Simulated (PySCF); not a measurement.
# How long does PBE0 take for C5H8N2O2Si?

C5H8N2O2Si (SMILES COC(=O)c1cncn1[SiH3]) has 18 atoms, and is taken here as neutral and with spin multiplicity 1. An NMR calculation at the PBE0/pcSseg-1 level (217 basis functions) took 35 s in PySCF, on 1 thread of an Arm Neoverse V2.

Neighbour distances include: Si–N 1.80 Å, C–O 1.22 to 1.42 Å, C–N 1.32 to 1.38 Å, C–C 1.38 to 1.45 Å. NMR calculations, run with PySCF 2.14.0 (with in-house routines). Settings: pcSseg-1 (217 functions); density fitting. Hardware for each run: 1 thread of an Arm Neoverse V2.

| Method | Mean C shielding (ppm) | Mean H shielding (ppm) | HOMO–LUMO gap (eV) | Wall time | Notes |
| --- | --- | --- | --- | --- | --- |
| KT3 | 63.4 | 26.17 | 4.08 | 48 s |  |
| PBE0 | 55.4 | 26.00 | 5.97 | 35 s | also field gradients |

No ratio is drawn from the two times, since the runs differ in settings.

Times are wall-clock times, each measured once on a host shared with other jobs, which makes it rough. Results belong to these settings; their convergence is not shown here.
